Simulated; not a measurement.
# CH6Al2O: results and run times by method

CH6Al2O has 10 atoms, and is taken here with a charge of +1 and with spin multiplicity 2. A run at the BHLYP-D4/cc-pVTZ level (212 basis functions) needed 7.5 s, on 2 threads of an Arm Neoverse V2. Every run below took under ten seconds.

Neighbour distances include: Al–O 1.93 Å, Al–C 1.91 to 1.98 Å, C–O 1.52 Å, Al–H 1.58 to 1.59 Å. Single points, computed with an electronic-structure code. Settings: unrestricted. Hardware for each run: 2 threads of an Arm Neoverse V2.
- BHLYP-D4 (cc-pVTZ, 212 functions): 7.5 s; energy −601.43720 hartree
- ωB97X (def2-mTZVP, 105 functions): 5.5 s; energy −601.42080 hartree

No ratio is drawn from the two times, since the runs differ in settings.

The BHLYP-D4/cc-pVTZ run was launched with `dft run in.yaml --threads 2 --pin off --events-out ev --progress --plain --max-ram 4352MiB`.

Each time is the wall time of a single run on a shared host, where other jobs can slow it. The program was a development build of December 2026, and later builds may differ in speed. Unless noted, its times include a search for a lower state from other starts. Results belong to these settings; their convergence is not shown here.
